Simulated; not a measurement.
# Timings for C3H4Mg: PBE, CCSD(T) and more

C3H4Mg (SMILES [MgH][C]1=CC1) has 8 atoms, and is taken here as neutral and with spin multiplicity 1. A run at the CCSD(T)/def2-TZVPP level (181 basis functions) finished in 64 s, on 2 threads of an Arm Neoverse V2. Every run below took under five minutes.

Neighbour distances: Mg–C 2.04 Å, C–C 1.30 to 1.55 Å, Mg–H 1.70 Å, C–H 1.08 to 1.09 Å. Single points, computed with an electronic-structure code. Settings: def2-TZVPP (181 functions). Hardware for each run: 2 threads of an Arm Neoverse V2.

| Method | Energy (hartree) | Correlation energy (hartree) | HOMO–LUMO gap (eV) | Wall time | Notes |
| --- | --- | --- | --- | --- | --- |
| PBE-D4 | −316.45239 | – | – | 2.1 s |  |
| r²SCAN-D4 | −316.63078 | – | – | 3.7 s |  |
| B3LYP-D4 | −316.76616 | – | – | 2.2 s |  |
| PBE0-D4 | −316.48263 | – | 5.92 | 2.6 s |  |
| ωB97M-V | −316.66433 | – | – | 8.5 s |  |
| CCSD(T) | −316.20947 | −0.74180 | – | 64 s | 4 frozen orbitals |

At the same numerical settings on the same kind of machine, r²SCAN-D4 took about 1.8 times as long as PBE-D4, ωB97M-V about 4.1 times and CCSD(T) about 31 times.

The CCSD(T) run was launched with `dft run in.yaml --threads 2 --pin off --events-out ev --progress --plain --max-ram 4352MiB`.

Times are wall-clock times, each measured once on a host shared with other jobs, which makes it rough. The program was a development build of December 2026, and later builds may differ in speed. Unless noted, its times include a search for a lower state from other starts. Results belong to these settings; their convergence is not shown here.
